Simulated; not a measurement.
The cost of calculations on CH4NOS

CH4NOS (SMILES NC(O)[S-]) has 8 atoms, and is taken here with a charge of −1 and with spin multiplicity 1. A run at the CCSD(T)/def2-SVPD level (122 basis functions) finished in 13 s, on 2 threads of an Arm Neoverse V1.

Neighbour distances include: C–S 1.82 Å, C–O 1.42 Å, C–N 1.46 Å, O–H 0.97 Å. Single points, run with an electronic-structure code. Each one ran with 2 threads of an Arm Neoverse V1.

Method   Basis                        Energy (hartree)  Correlation energy (hartree)  HOMO–LUMO gap (eV)  Wall time  Notes
PBE0     def2-TZVPD (196 functions)   −568.47612        –                             4.53                4.8 s      also forces
MP2      def2-TZVPPD (233 functions)  −567.95843        −0.82416                      –                   4.8 s      8 frozen orbitals
CCSD(T)  def2-SVPD (122 functions)    −567.55289        −0.73822                      –                   13 s       8 frozen orbitals

No ratio to PBE0/def2-TZVPD is drawn for MP2/def2-TZVPPD or CCSD(T)/def2-SVPD, since the runs differ in settings.

Another geometry was used too. Neighbour distances include: C–S 1.79 Å, C–O 1.41 Å, C–N 1.47 Å, O–H 0.97 Å. Single point, computed with an electronic-structure code. Settings: def2-SVPD (122 functions); no search from other starts. r²SCAN-D4 took 2.0 s on 2 threads of an Arm Neoverse V1. Result: energy −568.36991 hartree.

The CCSD(T)/def2-SVPD run was launched with:
    dft run input.yaml --threads 2 --pin off --max-ram 4350MiB --events-out events.jsonl --progress --plain --runs-dir runs

Each time is the wall time of a single run on a host shared with other jobs, which makes it rough. The program was a development build of December 2026, and later builds may differ in speed. Unless noted, its times include a search for a lower state from other starts. Results belong to these settings; their convergence is not shown here.
